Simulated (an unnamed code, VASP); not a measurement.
# CuTe2Cl at 4 levels of theory: results, times and hardware

The system is a crystal of composition CuTe2Cl. A run at the HSE06 level (16 atoms, 2×4×2 k mesh) finished in 4.4 min in the unnamed code, on 6 threads of an AMD EPYC 9R45 (Zen 5).

Cell: 16 atoms, space group P2_1/c, edges of 8.197, 5.098 and 12.346 Å, angles of 90°, 116.8° and 90°, 28.79 Å³ per atom. Single points with forces, stress, DOS, Bader charges, populations and fields on a grid, run with the unnamed code. Settings: no spin polarisation. Each run used 6 threads of an AMD EPYC 9R45 (Zen 5).
- r²SCAN (plane waves to 500 eV with PAW (an earlier set); 4×6×4 mesh; also bands on a path): 70 s; gap 0.72 eV, pressure 0.0 GPa, largest force 0.004 eV/Å
- HSE06 (plane waves to 420 eV with PAW (an earlier set); 2×4×2 mesh; also bands on a path): 4.4 min; gap 1.33 eV, pressure 0.1 GPa, largest force 0.443 eV/Å
- PBE0 (plane waves to 420 eV with PAW (an earlier set); 2×4×2 mesh): 2.3 min; gap 2.00 eV, pressure 0.0 GPa, largest force 0.476 eV/Å

No ratio to r²SCAN is drawn for HSE06 or PBE0, since the runs differ in settings.

Starting cell: 16 atoms, space group P2_1/c, edges of 8.207, 4.935 and 12.194 Å, angles of 90°, 117.5° and 90°, 27.39 Å³ per atom. Relaxation of cell and atoms, computed with the unnamed code. Settings: plane waves to 500 eV with PAW (an earlier set); a 4×6×2 k mesh; no spin polarisation. r²SCAN took 1.9 min on 6 threads of an AMD EPYC 9R45 (Zen 5). Result: relaxed volume 28.79 Å³/atom, gap 0.72 eV.

Another cell: 16 atoms, space group P2_1/c, edges of 8.193, 4.927 and 15.253 Å, angles of 90°, 134.9° and 90°, 27.25 Å³ per atom. Single point with forces and stress, computed with VASP 6.6.1. Settings: plane waves to 600 eV with PAW (Cl, Cu, Te); a 5×5×3 k mesh; no spin polarisation; PBEsol+U (U = 6.64 eV on Cu). Result: gap 0.78 eV, pressure −1.0 GPa, largest force 0.250 eV/Å.

The HSE06 run was launched with `dft run input.yaml --threads 6 --pin off --max-ram 14336MiB --backend cpu --events-out ev --progress --plain --runs-dir out`.

Each time is the wall time of a single run on a host shared with other jobs, which makes it rough. The unnamed code was a development build of December 2026, and later builds may differ in speed. Gaps are read on the k mesh, which can miss the band edges. Results belong to these settings; their convergence is not shown here.
